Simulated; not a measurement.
# How long does r²SCAN take for ZnGe3O4?

The system is a crystal of composition ZnGe3O4. A relaxation of cell and atoms at the r²SCAN+rVV10 level (8 atoms, 4×4×8 k mesh) finished in 38 s, on 4 threads of an Arm Neoverse V2. Every run below took under five minutes.

Starting cell: 8 atoms, space group Cmmm, edges of 5.646, 5.646 and 3.230 Å, angles of 90°, 90° and 109.3°, 12.15 Å³ per atom. Relaxation of cell and atoms, computed with an electronic-structure code. Further output: fields on a grid. Settings: plane waves to 500 eV with PAW; a 4×4×8 k mesh; no spin polarisation. r²SCAN+rVV10 took 38 s on 4 threads of an Arm Neoverse V2. Result: relaxed volume 12.21 Å³/atom, no gap.

Starting cell: 8 atoms, space group P1, edges of 5.680, 5.645 and 3.220 Å, angles of 88.3°, 90.6° and 108.6°, 12.23 Å³ per atom. Relaxation of cell and atoms, run with an electronic-structure code. Further output: fields on a grid. Settings: plane waves to 420 eV with PAW; a 4×4×6 k mesh; no spin polarisation. PBEsol took 4.1 min on 4 threads of an Arm Neoverse V2. Result: relaxed volume 14.65 Å³/atom, gap 1.20 eV.

The r²SCAN+rVV10 run was launched with `dft run input.yaml --threads 4 --pin off --max-ram 4608MiB --backend cpu --events-out ev --progress --plain --runs-dir out`.

Each time is the wall time of a single run on a shared host, where other jobs can slow it. The times of the program are those of a development build of December 2026. Gaps are read on the k mesh, which can miss the band edges. The results hold for the settings shown, and need not be converged.
